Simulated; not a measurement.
# How long does CCSD(T) take for NH3TeS?

NH3TeS has 6 atoms, and is taken here as neutral and with spin multiplicity 1. A run at the CCSD(T)/def2-TZVPP level (165 basis functions) took 58 s, on 2 threads of an Arm Neoverse V1. Every run below took under a minute.

Neighbour distances: Te–S 2.23 Å, N–Te 2.03 Å, Te–H 1.69 Å, N–H 1.02 Å. Single points, run with an electronic-structure code. Settings: def2-TZVPP (165 functions); core potential. Each run used 2 threads of an Arm Neoverse V1.

| Method | Energy (hartree) | Correlation energy (hartree) | HOMO–LUMO gap (eV) | Wall time | Notes |
| --- | --- | --- | --- | --- | --- |
| PBE-D4 | −722.55474 | – | – | 2.0 s |  |
| r²SCAN-D4 | −722.83746 | – | – | 4.4 s |  |
| B3LYP-D4 | −722.90382 | – | – | 2.9 s |  |
| PBE0-D4 | −722.59931 | – | 4.78 | 2.8 s |  |
| ωB97M-V | −722.70687 | – | – | 9.5 s |  |
| CCSD(T) | −721.62474 | −0.89737 | – | 58 s | 10 frozen orbitals |

On like hardware and at like settings, r²SCAN-D4 took about 2.2 times as long as PBE-D4, ωB97M-V about 4.7 times and CCSD(T) about 29 times.

The CCSD(T) run was launched with `dft run in.yaml --threads 2 --pin off --events-out ev --progress --plain --max-ram 4352MiB`.

Times are wall-clock times, each measured once on a shared host, where other jobs can slow it. The program was a development build of December 2026, and later builds may differ in speed. Unless noted, its times include a search for a lower state from other starts. The results hold for the settings shown, and need not be converged.
